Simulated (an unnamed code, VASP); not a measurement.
# Timings for NpSb: PBE, HSE06 and more

The system is a crystal of composition NpSb. A run at the HSE06 level (2 atoms, 6×6×6 k mesh) took 35 min in VASP, with 4 MPI ranks on an Intel Xeon Platinum 8488C (Sapphire Rapids).

Cell: 2 atoms, space group Fm-3m, edges of 4.535 Å, angles of 60°, 32.98 Å³ per atom. Single points with populations, computed with VASP 6.6.1. Settings: a 6×6×6 k mesh; spin-polarised.
- PBE+U (plane waves to 510 eV with PAW (Np, Sb); U = 4 eV on Np; also fields on a grid): 1.7 min with 1 MPI rank on an Intel Xeon Platinum 8375C (Ice Lake); no gap, pressure −3.2 GPa, net moment 3.92 μB
- HSE06 (plane waves to 450 eV with PAW (Np, Sb)): 35 min with 4 MPI ranks on an Intel Xeon Platinum 8488C (Sapphire Rapids); no gap, pressure −5.9 GPa, net moment 3.92 μB

No cost ratio is given, since the runs differ in hardware and settings. The time of HSE06 includes a first step with PBE, which took 17 s.

Another cell: 2 atoms, space group Fm-3m, edges of 4.499 Å, angles of 60°, 32.20 Å³ per atom. Single point with forces and stress, run with the unnamed code. Settings: plane waves to 500 eV with PAW; a 10×10×10 k mesh; no spin polarisation; r²SCAN. Result: no gap, pressure −4.9 GPa.

Each step of the HSE06 run was launched with `mpirun -np 4 vasp_std > vasp.out`.

Times are wall-clock times, each measured once on a shared host, where other jobs can slow it. The unnamed code was a development build of December 2026. Some runs may not have reached the lowest state. The results hold for the settings shown, and need not be converged.
